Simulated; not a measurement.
# C4H7BrSi at 3 levels of theory: results, times and hardware

C4H7BrSi (SMILES [SiH3]C=CC=CBr) has 13 atoms, and is taken here as neutral and with spin multiplicity 1. A run at the CCSD(T)/def2-SVP level (141 basis functions) took 40 s, on 2 threads of an Intel Xeon Platinum 8259CL (Cascade Lake). Every run below took under a minute.

Neighbour distances include: C–Br 1.87 Å, Si–C 1.86 Å, C–C 1.34 to 1.45 Å, Si–H 1.49 to 1.50 Å. Single points, run with an electronic-structure code. Hardware for each run: 2 threads of an Intel Xeon Platinum 8259CL (Cascade Lake).
- MP2 (def2-TZVPP, 312 functions; 18 frozen orbitals): 17 s; energy −3017.96410 hartree, correlation energy −1.04244 hartree
- CCSD(T) (def2-SVP, 141 functions; 18 frozen orbitals): 40 s; energy −3017.28007 hartree, correlation energy −0.94892 hartree

No ratio is drawn from the two times, since the runs differ in settings.

Another geometry was used too. Neighbour distances include: C–Br 1.89 Å, Si–C 1.88 Å, C–C 1.33 to 1.44 Å, Si–H 1.46 to 1.47 Å. Single point, computed with an electronic-structure code. Settings: def2-SVP (141 functions); no search from other starts. r²SCAN-D4 took 2.8 s on 2 threads of an Intel Xeon Platinum 8259CL (Cascade Lake). Result: energy −3019.58970 hartree, HOMO–LUMO gap 3.81 eV.

The CCSD(T)/def2-SVP run was launched with `dft run input.yaml --threads 2 --pin off --max-ram 5220MiB --events-out events.jsonl --progress --plain --runs-dir runs`.

Each time is the wall time of a single run on a shared host, where other jobs can slow it. The program was a development build of December 2026, and later builds may differ in speed. Unless noted, its times include a search for a lower state from other starts. The results hold for the settings shown, and need not be converged.
